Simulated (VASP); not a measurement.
# Ir at 2 levels of theory: results, times and hardware

The system is a crystal of composition Ir. A relaxation of cell and atoms at the r²SCAN level (8 atoms, 4×4×4 k mesh) needed 20 min in VASP, with 1 MPI rank on an AMD EPYC 9R45 (Zen 5).

Starting cell: 8 atoms, space group Pm-3n, edges of 4.877 Å, angles of 90°, 14.50 Å³ per atom. Relaxations of cell and atoms, computed with VASP 6.6.1. Settings: no spin polarisation.

| Method | Basis | k mesh | Relaxed volume (Å³/atom) | Gap (eV) | Wall time | Hardware |
| --- | --- | --- | --- | --- | --- | --- |
| PBEsol | PAW (Ir), 600 eV | 8×8×8 | 14.66 | none | 4.9 min | 1 MPI rank, Intel Xeon 6975P-C (Granite Rapids) |
| r²SCAN | PAW (Ir_sv_GW), 550 eV | 4×4×4 | 14.70 | none | 20 min | 1 MPI rank, AMD EPYC 9R45 (Zen 5) |

No cost ratio is given, since the runs differ in hardware and settings. The time of r²SCAN includes a first relaxation with PBE, which took 6.0 min. A busy host probably lengthened the run of PBEsol.

Each step of the r²SCAN run was launched with `mpirun -np 1 vasp_std > vasp.out`.

Times are wall-clock times, each measured once on a shared host, where other jobs can slow it. The results hold for the settings shown, and need not be converged.
